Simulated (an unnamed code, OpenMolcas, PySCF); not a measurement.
# C5H11NO: results and run times by method

C5H11NO (SMILES CC(C)(C)C(N)=O) has 18 atoms, and is taken here as neutral and with spin multiplicity 1. A run at the CCSD(T)/def2-TZVPP level (371 basis functions) finished in 21 s in the unnamed code, on one NVIDIA H100 GPU and 2 threads of an AMD EPYC 7R13 (Zen 3).

Neighbour distances include: C–O 1.21 Å, C–N 1.36 Å, C–C 1.52 to 1.53 Å, N–H 1.00 Å. Single points, run with the unnamed code. Each one ran with one NVIDIA H100 GPU and 2 threads of an AMD EPYC 7R13 (Zen 3).

| Method | Basis | Energy (hartree) | Correlation energy (hartree) | HOMO–LUMO gap (eV) | Dipole (D) | Wall time | Notes |
| --- | --- | --- | --- | --- | --- | --- | --- |
| LDA | def2-TZVPP (371 functions) | −324.45512 | – | 5.18 | – | 3.7 s |  |
| revPBE-D4 | def2-TZVPP (371 functions) | −327.23215 | – | 5.29 | – | 6.5 s |  |
| B97M-V | def2-TZVPP (371 functions) | −327.26583 | – | 5.99 | – | 8.0 s |  |
| r²SCAN-D4 | def2-TZVPP (371 functions) | −327.10470 | – | 5.84 | 3.57 | 7.0 s | also forces |
| BHLYP-D4 | def2-TZVPP (371 functions) | −327.10568 | – | 10.00 | – | 6.0 s |  |
| HSE06-D4 | def2-TZVPP (371 functions) | −326.89624 | – | 7.04 | – | 5.5 s |  |
| PBE0-D4 | def2-TZVPP (371 functions) | −326.91574 | – | 7.81 | – | 4.5 s |  |
| B2PLYP | def2-TZVPP (371 functions) | −327.00937 | – | – | – | 6.5 s | 7 frozen orbitals |
| MP2 | def2-QZVPP (729 functions) | −326.61762 | −1.39179 | – | – | 10 s | 7 frozen orbitals |
| RPA@PBE | def2-TZVPP (371 functions) | −327.24898 | −2.11148 | – | – | 6.5 s | 7 frozen orbitals |
| CCSD(T) | def2-TZVPP (371 functions) | −326.62140 | −1.41046 | – | – | 21 s | 7 frozen orbitals |

No ratio to LDA/def2-TZVPP is drawn for the higher levels, because of different settings or a GPU on a shared host.

Neighbour distances include: C–O 1.21 Å, C–N 1.36 Å, C–C 1.52 to 1.53 Å, N–H 1.00 Å. Single points, run with PySCF 2.14.0. Settings: 6-31G* (120 functions). Each one ran with 1 thread of an Intel Xeon at 2.7 GHz.

| Method | Energy (hartree) | HOMO–LUMO gap (eV) | Dipole (D) |
| --- | --- | --- | --- |
| PBE | −326.72160 | 5.31 | 3.34 |
| r²SCAN | −326.95085 | 5.88 | 3.47 |
| B3LYP | −327.14556 | 7.57 | 3.48 |

Another geometry was used too. Neighbour distances include: C–O 1.21 Å, C–N 1.35 Å, C–C 1.53 to 1.54 Å, N–H 1.00 to 1.01 Å. Single points, run with OpenMolcas 26.06.

| Method | Basis | Energy (hartree) | Correlation energy (hartree) | HOMO–LUMO gap (eV) | Dipole (D) | Hardware | Notes |
| --- | --- | --- | --- | --- | --- | --- | --- |
| B3LYP | 6-311G** (192 functions) | −327.25124 | – | 7.35 | 3.50 | 1 thread, Arm Neoverse V1 | RICD fitting; also forces |
| MP2 | 6-31G (85 functions) | −325.62680 | −0.68757 | – | – | 1 thread, Arm Neoverse V2 | 7 frozen orbitals |

The CCSD(T)/def2-TZVPP run was launched with `dft run in.yaml --threads 2 --pin off --events-out ev --progress --plain --max-ram 32768MiB --backend cuda --devices 0, --max-vram 18GiB`.

Each time is the wall time of a single run on a shared host, where other jobs can slow it. Other jobs may have used the GPU too. The times of the unnamed code are those of a development build of December 2026. Unless noted, its times include a search for a lower state from other starts. Results belong to these settings; their convergence is not shown here.
